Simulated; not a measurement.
# The cost of calculations on C22H24O3Si2

C22H24O3Si2 has 51 atoms, and is taken here with a charge of −1 and with spin multiplicity 2. A run at the PBE0-D4/def2-TZVP level (993 basis functions) took 11 s, on one NVIDIA H100 GPU and 2 threads of an AMD EPYC 7R13 (Zen 3).

Neighbour distances: Si–C 1.85 to 1.89 Å, C–O 1.36 to 1.38 Å, C–C 1.24 to 1.43 Å, C–H 1.09 to 1.11 Å. Single points, computed with an electronic-structure code. Settings: def2-TZVP (993 functions); unrestricted; no search from other starts; density fitting. Each one ran with one NVIDIA H100 GPU and 2 threads of an AMD EPYC 7R13 (Zen 3).
- PBE-D4 (started from an earlier run): 8.5 s; energy −1656.27262 hartree
- PBE0-D4: 11 s; energy −1656.38305 hartree

No cost ratio is given, since the runs differ in settings. The highest filled level lies above zero in at least one run, where the extra charge is then held only by the finite basis.

The PBE0-D4 run was launched with `dft run in.yaml --threads 2 --pin off --events-out ev --progress --plain --max-ram 20480MiB --backend cuda --devices 0, --max-vram 18GiB`.

Each time is the wall time of a single run on a shared host, where other jobs can slow it. Other jobs may have used the GPU too. The program was a development build of December 2026, and later builds may differ in speed. Results belong to these settings; their convergence is not shown here.
